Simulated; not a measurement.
# How long does PBE0 take for TaSF3?

TaSF3 has 5 atoms, and is taken here with a charge of +1 and with spin multiplicity 2. A run at the PBE0-D4/def2-TZVP level (170 basis functions) finished in 31 s, on 4 threads of an Arm Neoverse V2, building on an earlier run. Every run below took under a minute.

Neighbour distances: Ta–S 2.15 Å, Ta–F 1.87 Å. Single points, run with an electronic-structure code. Settings: def2-TZVP (170 functions); unrestricted; no search from other starts; core potential; started from an earlier run. Each one ran with 4 threads of an Arm Neoverse V2.

| Method | Energy (hartree) | Wall time |
| --- | --- | --- |
| PBE-D4 | −754.38605 | 8.0 s |
| r²SCAN-D4 | −754.67866 | 58 s |
| PBE0-D4 | −754.34838 | 31 s |

No ratio to PBE-D4 is drawn for r²SCAN-D4 or PBE0-D4, because of a start from an earlier run.

The PBE0-D4 run was launched with `dft run in.yaml --threads 4 --pin off --events-out ev --progress --plain --max-ram 3916MiB`.

Times are wall-clock times, each measured once on a host shared with other jobs, which makes it rough. The program was a development build of December 2026, and later builds may differ in speed. The results hold for the settings shown, and need not be converged.
